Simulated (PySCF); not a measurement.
# How long does B3LYP take for CH11BN2Si?

CH11BN2Si (SMILES N[SiH2]C[BH2-][NH3+]) has 16 atoms, and is taken here as neutral and with spin multiplicity 1. An NMR calculation at the B3LYP/pcSseg-1 level (147 basis functions) finished in 15 s in PySCF, on 1 thread of an Arm Neoverse V2.

Neighbour distances include: Si–N 1.73 Å, Si–C 1.90 Å, B–N 1.65 Å, B–C 1.63 Å. NMR calculations, run with PySCF 2.14.0 (with in-house routines). Settings: density fitting. Each run used 1 thread of an Arm Neoverse V2.
- OPBE (def2-SVPD, 192 functions): 25 s; mean C shielding 185.4 ppm, mean H shielding 29.66 ppm, HOMO–LUMO gap 4.51 eV
- B3LYP (pcSseg-1, 147 functions; also field gradients): 15 s; mean C shielding 170.4 ppm, mean H shielding 29.82 ppm, HOMO–LUMO gap 6.26 eV
- PBE0 (pcSseg-1, 147 functions; also field gradients): 15 s; mean C shielding 177.2 ppm, mean H shielding 29.69 ppm, HOMO–LUMO gap 6.84 eV

No ratio to OPBE/def2-SVPD is drawn for B3LYP/pcSseg-1 or PBE0/pcSseg-1, since the runs differ in settings.

Times are wall-clock times, each measured once on a host shared with other jobs, which makes it rough. The results hold for the settings shown, and need not be converged.
